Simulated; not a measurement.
# How long does B3LYP take for KBNH5O?

KBNH5O has 9 atoms, and is taken here as neutral and with spin multiplicity 1. A run at the B3LYP-D4/def2-TZVPD level (195 basis functions) took 15 s, on 1 thread of an Intel Xeon at 2.5 GHz (Skylake/Cascade Lake). Every run below took under a minute.

Neighbour distances include: K–O 2.13 Å, B–N 1.37 Å, K–H 2.78 Å, O–H 0.96 Å. Single points, run with an electronic-structure code. Settings: def2-TZVPD (195 functions). Each one ran with 1 thread of an Intel Xeon at 2.5 GHz (Skylake/Cascade Lake).
- PBE-D3(BJ)-ATM: 13 s; energy −757.47953 hartree
- B3LYP-D4: 15 s; energy −757.92496 hartree
- PBE0-D4: 11 s; energy −757.53473 hartree
- r²SCAN0: 17 s; energy −757.74294 hartree

With matching settings and hardware, PBE0-D4 took about 0.88 times as long as PBE-D3(BJ)-ATM. A ratio under one can come from fewer iterations or a quieter host.

The B3LYP-D4 run was launched with `dft run job.yaml --threads 1 --pin off --max-ram 2610MiB --events-out events.jsonl --progress --plain --runs-dir runs`.

Times are wall-clock times, each measured once on a shared host, where other jobs can slow it. The times of the program are those of a development build of December 2026. Unless noted, its times include a search for a lower state from other starts. The results hold for the settings shown, and need not be converged.
